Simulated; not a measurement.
# CH2KLiSSe: results and run times by method

CH2KLiSSe has 7 atoms, and is taken here as neutral and with spin multiplicity 1. A run at the r²SCAN-D4/def2-SVP level (107 basis functions) took 3.6 s, on 2 threads of an Arm Neoverse V1. Every run below took under ten seconds.

Neighbour distances include: K–Se 2.91 Å, Se–S 2.25 Å, Li–Se 2.46 Å, K–S 2.99 Å. Single points, computed with an electronic-structure code. Each one ran with 2 threads of an Arm Neoverse V1.

| Method | Basis | Energy (hartree) | Wall time | Notes |
| --- | --- | --- | --- | --- |
| r²SCAN-D4 | def2-SVP (107 functions) | −3445.94843 | 3.6 s | no search from other starts |
| HF | STO-3G (52 functions) | −3405.82656 | 0.36 s |  |

No ratio is drawn from the two times, since the runs differ in settings.

The r²SCAN-D4/def2-SVP run was launched with `dft run input.yaml --threads 2 --pin off --max-ram 4350MiB --events-out events.jsonl --progress --plain --runs-dir runs`.

Times are wall-clock times, each measured once on a host shared with other jobs, which makes it rough. The program was a development build of December 2026, and later builds may differ in speed. Unless noted, its times include a search for a lower state from other starts. Results belong to these settings; their convergence is not shown here.
